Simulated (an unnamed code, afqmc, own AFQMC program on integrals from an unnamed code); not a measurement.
What PBE and CCSD(T) cost for CHClGe

CHClGe has 4 atoms, and is taken here as neutral and with spin multiplicity 1. A run at the CCSD(T)/def2-QZVPP level (246 basis functions) took 3.2 min in the unnamed code, on 1 thread of an Intel Xeon 6975P-C (Granite Rapids).

Neighbour distances: Ge–Cl 2.13 Å, Ge–C 1.74 Å, C–H 1.09 Å. The geometry need not be a minimum. Single points, run with the unnamed code.

Method          Basis                       Energy (hartree)  Correlation energy (hartree)  HOMO–LUMO gap (eV)  Dipole (D)  Wall time  Hardware                                               Notes
PBE             cc-pVDZ (64 functions)      −2575.23150       –                             –                   –           3.9 s      1 thread, Intel Xeon 6975P-C (Granite Rapids)          unrestricted
r²SCAN          cc-pVDZ (64 functions)      −2575.71607       –                             –                   –           19 s       1 thread, Intel Xeon 6975P-C (Granite Rapids)          unrestricted
HF              6-31G (53 functions)        −2572.79858       –                             9.48                2.08        0.84 s     1 thread, Intel Xeon 6975P-C (Granite Rapids)          also forces
B3LYP           cc-pVDZ (64 functions)      −2575.83906       –                             –                   –           11 s       1 thread, Intel Xeon 6975P-C (Granite Rapids)          unrestricted
HSE06           cc-pVDZ (64 functions)      −2575.30620       –                             –                   –           12 s       1 thread, Intel Xeon Platinum 8488C (Sapphire Rapids)  unrestricted
PBE0            cc-pVDZ (64 functions)      −2575.31403       –                             –                   –           1.4 s      1 thread, Intel Xeon 6975P-C (Granite Rapids)
PBE-QIDH        cc-pVDZ (64 functions)      −2574.79827       –                             –                   –           12 s       1 thread, Intel Xeon Platinum 8488C (Sapphire Rapids)  20 frozen orbitals; unrestricted
MP2             cc-pVDZ (64 functions)      −2573.51737       −0.34823                      –                   –           1.5 s      1 thread, Intel Xeon 6975P-C (Granite Rapids)          20 frozen orbitals
RPA@PBE         cc-pVDZ (64 functions)      −2573.71515       −0.58891                      –                   –           7.0 s      1 thread, Intel Xeon 6975P-C (Granite Rapids)          20 frozen orbitals; unrestricted
MRCISD+Q(8,8)   cc-pVDZ (64 functions)      −2573.57435       –                             –                   –           14 s       1 thread, Intel Xeon 6975P-C (Granite Rapids)          frozen core
SC-NEVPT2(8,8)  cc-pVDZ (64 functions)      −2573.53133       –                             –                   –           9.0 s      1 thread, Intel Xeon 6975P-C (Granite Rapids)          frozen core
CCSD(T)         cc-pVDZ (64 functions)      −2573.57509       −0.40595                      –                   –           3.7 s      1 thread, Intel Xeon 6975P-C (Granite Rapids)          20 frozen orbitals
CCSD(T)         def2-QZVPP (246 functions)  −2573.82508       −0.54482                      –                   –           3.2 min    1 thread, Intel Xeon 6975P-C (Granite Rapids)          20 frozen orbitals
BCCD(T)         cc-pVDZ (64 functions)      −2573.57455       −0.40541                      –                   –           3.4 s      1 thread, Intel Xeon 6975P-C (Granite Rapids)          20 frozen orbitals
CCSDT(Q)        cc-pVDZ (64 functions)      −2573.57836       −0.40921                      –                   –           24 s       1 thread, Intel Xeon 6975P-C (Granite Rapids)          20 frozen orbitals

On like hardware and at like settings, SC-NEVPT2(8,8)/cc-pVDZ took about 6.3 times as long as PBE0/cc-pVDZ, CCSD(T)/cc-pVDZ about 2.6 times and CCSDT(Q)/cc-pVDZ about 17 times. No ratio to PBE0/cc-pVDZ is drawn for PBE-QIDH/cc-pVDZ, RPA@PBE/cc-pVDZ or CCSD(T)/def2-QZVPP, since the runs differ in hardware or settings. ⟨S²⟩ of the unrestricted determinant reaches 0.89, against 0.00 for a pure spin state. CCSDT(Q)/cc-pVDZ lies 3.27 millihartree below CCSD(T)/cc-pVDZ. The T1 diagnostic reaches 0.052, so coupled cluster is less dependable here than usual.

The geometry is the same as above. Single point, run with afqmc (an in-house AFQMC program). Settings: cc-pVDZ (64 functions); 16 correlated electrons; integrals made beforehand. AFQMC/CISD (phaseless, with the CISD trial state; statistical error 1.31 millihartree) result: energy −2573.57439 hartree.

The CCSD(T)/def2-QZVPP run was launched with:
    dft run in.yaml --threads 1 --pin off --events-out ev --progress --plain --max-ram 1843MiB

Each time is the wall time of a single run on a host shared with other jobs, which makes it rough. The unnamed code was a development build of December 2026, and later builds may differ in speed. Unless noted, its times include a search for a lower state from other starts. Results belong to these settings; their convergence is not shown here.
